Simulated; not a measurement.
What PBE and r²SCAN cost for NbRu2Ge

The system is a crystal of composition NbRu2Ge. A relaxation of cell and atoms at the r²SCAN level (4 atoms, 14×14×14 k mesh) took 6.6 min, on 1 thread of an Arm Neoverse V1. Every run below took under ten minutes.

Starting cell: 4 atoms, space group Fm-3m, edges of 4.377 Å, angles of 60°, 14.82 Å³ per atom. Relaxations of cell and atoms, run with an electronic-structure code. Settings: a 14×14×14 k mesh.

Method  Basis        Relaxed volume (Å³/atom)  Gap (eV)  Net moment (μB)  Wall time  Hardware                   Notes
PBE     PAW, 420 eV  14.92                     none      –                35 s       1 thread, Arm Neoverse V2  no spin polarisation
r²SCAN  PAW, 500 eV  14.69                     none      0.83             6.6 min    1 thread, Arm Neoverse V1  spin-polarised; also populations

No ratio is drawn from the two times, since the runs differ in hardware and settings.

The r²SCAN run was launched with:
    dft run input.yaml --threads 1 --pin off --max-ram 2560MiB --backend cpu --events-out ev --progress --plain --runs-dir out

Times are wall-clock times, each measured once on a host shared with other jobs, which makes it rough. The times of the program are those of a development build of December 2026. With spin, its times can include a search for a lower state. Some runs may not have reached the lowest state. The results hold for the settings shown, and need not be converged.
